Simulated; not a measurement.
# How long does CCSD(T) take for C2H4N2SSi?

C2H4N2SSi (SMILES [SiH3]c1ncns1) has 10 atoms, and is taken here as neutral and with spin multiplicity 1. A run at the CCSD(T)/def2-SVP level (112 basis functions) finished in 13 s, on 2 threads of an Intel Xeon at 2.7 GHz.

Neighbour distances include: N–S 1.67 Å, C–S 1.75 Å, Si–C 1.89 Å, C–N 1.32 to 1.37 Å. Single points, run with an electronic-structure code. Each one ran with 2 threads of an Intel Xeon at 2.7 GHz.
- PBE0 (def2-SVPD, 163 functions; also forces): 7.8 s; energy −874.97233 hartree, HOMO–LUMO gap 6.25 eV, dipole 1.48 D
- MP2 (def2-TZVPP, 264 functions; 14 frozen orbitals): 14 s; energy −874.50330 hartree, correlation energy −1.01150 hartree
- CCSD(T) (def2-SVP, 112 functions; 14 frozen orbitals): 13 s; energy −873.91925 hartree, correlation energy −0.89226 hartree

No ratio to PBE0/def2-SVPD is drawn for MP2/def2-TZVPP or CCSD(T)/def2-SVP, since the runs differ in settings.

Another geometry was used too. Neighbour distances include: N–S 1.63 Å, C–S 1.75 Å, Si–C 1.88 Å, C–N 1.30 to 1.34 Å. Single point, run with an electronic-structure code. Settings: def2-SVP (112 functions); no search from other starts. r²SCAN-D4 took 3.0 s on 2 threads of an Intel Xeon at 2.7 GHz. Result: energy −875.27334 hartree.

The CCSD(T)/def2-SVP run was launched with `dft run input.yaml --threads 2 --pin off --max-ram 4350MiB --events-out events.jsonl --progress --plain --runs-dir runs`.

Each time is the wall time of a single run on a shared host, where other jobs can slow it. The program was a development build of December 2026, and later builds may differ in speed. Unless noted, its times include a search for a lower state from other starts. Results belong to these settings; their convergence is not shown here.
